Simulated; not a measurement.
# CH12HfN4O: results and run times by method

CH12HfN4O has 19 atoms, and is taken here as neutral and with spin multiplicity 1. A run at the CCSD(T)/def2-TZVPP level took 17 s, on one NVIDIA H100 GPU and 2 threads of an AMD EPYC 7R13 (Zen 3). Every run below took under a minute.

Neighbour distances include: Hf–O 1.99 Å, Hf–N 2.06 to 2.48 Å, C–O 1.38 Å, N–H 1.02 Å. Single points, run with an electronic-structure code. Settings: def2-TZVPP; core potential.

| Method | Energy (hartree) | Dipole (D) | Wall time | Hardware | Notes |
| --- | --- | --- | --- | --- | --- |
| LDA | −385.05913 | 3.00 | 2.5 s | 8 threads, Arm Neoverse V2 | also forces |
| PBE-D4 | −387.55498 | 3.06 | 3.7 s | 8 threads, Arm Neoverse V2 | also forces |
| B97M-V | −387.88139 | 3.21 | 17 s | 8 threads, Arm Neoverse V2 | also forces |
| r²SCAN-D4 | −387.77521 | 3.17 | 7.2 s | 8 threads, Arm Neoverse V2 | also forces |
| B3LYP-D4 | −387.98723 | 3.16 | 7.4 s | 8 threads, Arm Neoverse V2 | also forces |
| PBE0-D4 | −387.53867 | 3.19 | 7.5 s | 8 threads, Arm Neoverse V2 | also forces |
| ωB97M-V | −387.71188 | 3.24 | 17 s | 8 threads, Arm Neoverse V2 | also forces |
| B2PLYP | −387.56951 | – | 11 s | 8 threads, Arm Neoverse V2 |  |
| MP2 | −386.98253 | – | 7.6 s | 8 threads, Arm Neoverse V2 |  |
| CCSD(T) | −387.08877 | – | 17 s | 1 × NVIDIA H100 + 2 threads, AMD EPYC 7R13 (Zen 3) |  |

With matching settings and hardware, r²SCAN-D4 took about 2.0 times as long as PBE-D4, and ωB97M-V about 4.7 times. No ratio to PBE-D4 is drawn for B2PLYP, MP2 or CCSD(T), since the runs differ in hardware or settings.

The MP2 run was launched with `dft run input.yaml --threads 8 --pin off --max-ram 18432MiB --backend cpu --events-out ev --progress --plain --runs-dir out`.

Times are wall-clock times, each measured once on a shared host, where other jobs can slow it. Other jobs may have used the GPU too. The times of the program are those of a development build of December 2026. Unless noted, its times include a search for a lower state from other starts. Results belong to these settings; their convergence is not shown here.
